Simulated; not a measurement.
# C2H6MgSn: results and run times by method

C2H6MgSn (SMILES C[CH2][Sn][MgH]) has 10 atoms, and is taken here as neutral and with spin multiplicity 1. A run at the CCSD(T)/def2-SVP level (102 basis functions) finished in 26 s, on 2 threads of an Intel Xeon at 2.7 GHz.

Neighbour distances include: Mg–Sn 2.93 Å, Sn–C 2.26 Å, C–C 1.53 Å, Mg–H 1.72 Å. Single points, computed with an electronic-structure code. Settings: core potential. Hardware for each run: 2 threads of an Intel Xeon at 2.7 GHz.

| Method | Basis | Energy (hartree) | Correlation energy (hartree) | HOMO–LUMO gap (eV) | Dipole (D) | Wall time | Notes |
| --- | --- | --- | --- | --- | --- | --- | --- |
| PBE0 | def2-TZVPD (219 functions) | −493.98830 | – | 2.23 | 1.11 | 8.7 s | also forces |
| MP2 | def2-TZVPP (228 functions) | −493.04469 | −0.86733 | – | – | 14 s | 7 frozen orbitals |
| CCSD(T) | def2-SVP (102 functions) | −492.50698 | −0.49281 | – | – | 26 s | 7 frozen orbitals |

No ratio to PBE0/def2-TZVPD is drawn for MP2/def2-TZVPP or CCSD(T)/def2-SVP, since the runs differ in settings.

Another geometry was used too. Neighbour distances include: Mg–Sn 2.67 Å, Sn–C 2.27 Å, C–C 1.52 Å, Mg–H 1.72 Å. Single point, run with an electronic-structure code. Settings: def2-SVP (102 functions); no search from other starts; core potential. r²SCAN-D4 took 1.7 s on 2 threads of an Intel Xeon at 2.7 GHz. Result: energy −494.01464 hartree.

The CCSD(T)/def2-SVP run was launched with `dft run input.yaml --threads 2 --pin off --max-ram 4350MiB --events-out events.jsonl --progress --plain --runs-dir runs`.

Each time is the wall time of a single run on a host shared with other jobs, which makes it rough. The program was a development build of December 2026, and later builds may differ in speed. Unless noted, its times include a search for a lower state from other starts. The results hold for the settings shown, and need not be converged.
